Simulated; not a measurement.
The cost of calculations on C5H5NS

C5H5NS (SMILES Sc1ccncc1) has 12 atoms, and is taken here as neutral and with spin multiplicity 1. A run at the CCSD(T)/def2-SVP level (127 basis functions) took 21 s, on 2 threads of an Intel Xeon at 2.7 GHz. Every run below took under five minutes.

Neighbour distances at the start include: C–S 1.77 Å, C–N 1.34 Å, C–C 1.40 to 1.41 Å, S–H 1.36 Å. Geometry optimisations, run with an electronic-structure code. Each run used 4 threads of an Intel Xeon at 2.5 GHz (Skylake/Cascade Lake).

Method   Basis                       Energy (hartree)  Dipole (D)  Wall time
PBE-D4   def2-SVP (127 functions)    −645.70584        2.12        24 s
HF       6-31G* (119 functions)      −644.20324        1.72        48 s
PBE0-D4  def2-TZVPP (298 functions)  −646.15910        1.95        2.3 min

No ratio to PBE-D4/def2-SVP is drawn for PBE0-D4/def2-TZVPP, since the runs differ in settings.

Another geometry was used too. Neighbour distances include: C–S 1.76 Å, C–N 1.34 Å, C–C 1.40 Å, S–H 1.35 Å. Single points, computed with an electronic-structure code. Each run used 2 threads of an Intel Xeon at 2.7 GHz.

Method   Basis                       Energy (hartree)  Correlation energy (hartree)  Wall time  Notes
MP2      def2-TZVPP (298 functions)  −645.47903        −1.15642                      14 s       11 frozen orbitals
CCSD(T)  def2-SVP (127 functions)    −644.93477        −1.02382                      21 s       11 frozen orbitals

No ratio is drawn from the two times, since the runs differ in settings.

The CCSD(T)/def2-SVP run was launched with:
    dft run input.yaml --threads 2 --pin off --max-ram 4350MiB --events-out events.jsonl --progress --plain --runs-dir runs

Times are wall-clock times, each measured once on a host shared with other jobs, which makes it rough. The times of the program are those of a development build of December 2026. Unless noted, its times include a search for a lower state from other starts. The results hold for the settings shown, and need not be converged.
